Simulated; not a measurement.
# HfH4SeO3: results and run times by method

HfH4SeO3 has 9 atoms, and is taken here as neutral and with spin multiplicity 3, which need not be its ground state. A run at the PBE0/def2-TZVPD level (256 basis functions) took 54 s, on 2 threads of an Arm Neoverse V2. Every run below took under five minutes.

Neighbour distances: Hf–Se 2.61 Å, Hf–O 1.92 Å, Se–H 1.47 Å, O–H 0.95 Å. Single point, computed with an electronic-structure code. Settings: def2-TZVPD (256 functions); unrestricted; core potential. PBE0 took 54 s on 2 threads of an Arm Neoverse V2. Result: energy −2677.30543 hartree.

Another geometry was used too. Neighbour distances: Hf–Se 2.63 Å, Hf–O 1.85 to 1.97 Å, Se–H 1.53 Å, O–H 0.86 to 0.97 Å. The geometry need not be a minimum. Single point with forces, computed with an electronic-structure code. Settings: ANO-RCC-VTZP (293 functions); restricted open-shell. BHLYP-D3(BJ) took 2.6 min on 4 threads of an Arm Neoverse V2. Result: energy −17738.13252 hartree, dipole 2.87 D.

The PBE0/def2-TZVPD run was launched with `dft run input.yaml --threads 2 --pin off --max-ram 6090MiB --events-out events.jsonl --progress --plain --runs-dir runs`.

Each time is the wall time of a single run on a host shared with other jobs, which makes it rough. The times of the program are those of a development build of December 2026. Unless noted, its times include a search for a lower state from other starts. The results hold for the settings shown, and need not be converged.
